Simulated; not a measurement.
# The cost of calculations on C2H2MgS

C2H2MgS has 6 atoms, and is taken here as neutral and with spin multiplicity 1. A run at the CCSD(T)/def2-TZVPP level (164 basis functions) took 38 s, on 2 threads of an Arm Neoverse V2.

Neighbour distances include: Mg–S 2.42 Å, C–S 1.67 Å, Mg–C 2.20 to 2.52 Å, C–C 1.23 Å. Single points, run with an electronic-structure code. Settings: def2-TZVPP (164 functions). Each run used 2 threads of an Arm Neoverse V2.

| Method | Energy (hartree) | Correlation energy (hartree) | HOMO–LUMO gap (eV) | Wall time | Notes |
| --- | --- | --- | --- | --- | --- |
| PBE-D4 | −675.29546 | – | – | 1.9 s |  |
| r²SCAN-D4 | −675.58912 | – | – | 3.8 s |  |
| B3LYP-D4 | −675.73538 | – | – | 2.7 s |  |
| PBE0-D4 | −675.34765 | – | 5.84 | 2.4 s |  |
| ωB97M-V | −675.62321 | – | – | 8.5 s |  |
| CCSD(T) | −674.78170 | −0.74076 | – | 38 s | 8 frozen orbitals |

With matching settings and hardware, r²SCAN-D4 took about 2.1 times as long as PBE-D4, ωB97M-V about 4.6 times and CCSD(T) about 21 times.

The CCSD(T) run was launched with `dft run in.yaml --threads 2 --pin off --events-out ev --progress --plain --max-ram 4352MiB`.

Times are wall-clock times, each measured once on a host shared with other jobs, which makes it rough. The times of the program are those of a development build of December 2026. Unless noted, its times include a search for a lower state from other starts. The results hold for the settings shown, and need not be converged.
